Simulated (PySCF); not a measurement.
The cost of calculations on C3H5GeN

C3H5GeN (SMILES C#[C][GeH2][N]=C) has 10 atoms, and is taken here as neutral and with spin multiplicity 1. An NMR calculation at the B3LYP/pcSseg-2 level (277 basis functions) took 36 s in PySCF, on 1 thread of an Arm Neoverse V1. Every run below took under a minute.

Neighbour distances include: Ge–N 1.86 Å, Ge–C 1.91 Å, C–N 1.26 Å, C–C 1.22 Å. NMR calculations, computed with PySCF 2.14.0 (with in-house routines). Settings: pcSseg-2 (277 functions); density fitting.

Method  Mean C shielding (ppm)  Mean H shielding (ppm)  HOMO–LUMO gap (eV)  Wall time  Hardware
BP86    57.1                    25.04                   3.95                46 s       1 thread, Arm Neoverse V1
PBE     56.7                    24.99                   3.92                46 s       1 thread, Arm Neoverse V1
B3LYP   56.4                    25.35                   5.92                36 s       1 thread, Arm Neoverse V1
PBE0    59.2                    25.17                   6.40                52 s       1 thread, Arm Neoverse N1

On like hardware and at like settings, B3LYP took about 0.79 times as long as PBE. A ratio under one can come from fewer iterations or a quieter host. No ratio to PBE is drawn for PBE0, since the runs differ in hardware.

Times are wall-clock times, each measured once on a shared host, where other jobs can slow it. The results hold for the settings shown, and need not be converged.
